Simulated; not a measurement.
# What PBE and PBE0 cost for V3

V3 has 3 atoms, and is taken here with a charge of −1 and with spin multiplicity 3, which need not be its ground state. A run at the PBE0-D4/def2-TZVPD level (144 basis functions) took 71 s, on 4 threads of an Arm Neoverse V2, building on an earlier run.

Neighbour distances: V–V 2.62 to 2.90 Å. Single points, run with an electronic-structure code. Settings: unrestricted; no search from other starts. Each run used 4 threads of an Arm Neoverse V2.

| Method | Basis | Energy (hartree) | Wall time | Notes |
| --- | --- | --- | --- | --- |
| PBE-D4 | def2-TZVPD (144 functions) | −2831.18689 | 15 s | started from an earlier run |
| revPBE-D4 | def2-TZVPD (144 functions) | −2831.57054 | 16 s | started from an earlier run |
| r²SCAN-D4 | def2-TZVPD (144 functions) | −2831.76093 | 83 s | started from an earlier run |
| HF | 6-31G (81 functions) | −2828.22542 | 16 s |  |
| CAM-B3LYP-D4 | def2-TZVPD (144 functions) | −2831.92239 | 43 s | started from an earlier run |
| PBE0-D4 | def2-TZVPD (144 functions) | −2831.20629 | 71 s | started from an earlier run |
| ωB97X-V | def2-TZVPD (144 functions) | −2831.38275 | 2.5 min | started from an earlier run |

No ratio to PBE-D4/def2-TZVPD is drawn for the higher levels, because of a start from an earlier run. The highest filled level lies above zero in at least one run, where the extra charge is then held only by the finite basis. ⟨S²⟩ of the unrestricted determinant reaches 7.20, against 2.00 for a pure spin state.

The PBE0-D4/def2-TZVPD run was launched with `dft run in.yaml --threads 4 --pin off --events-out ev --progress --plain --max-ram 3916MiB`.

Times are wall-clock times, each measured once on a host shared with other jobs, which makes it rough. The program was a development build of December 2026, and later builds may differ in speed. Results belong to these settings; their convergence is not shown here.
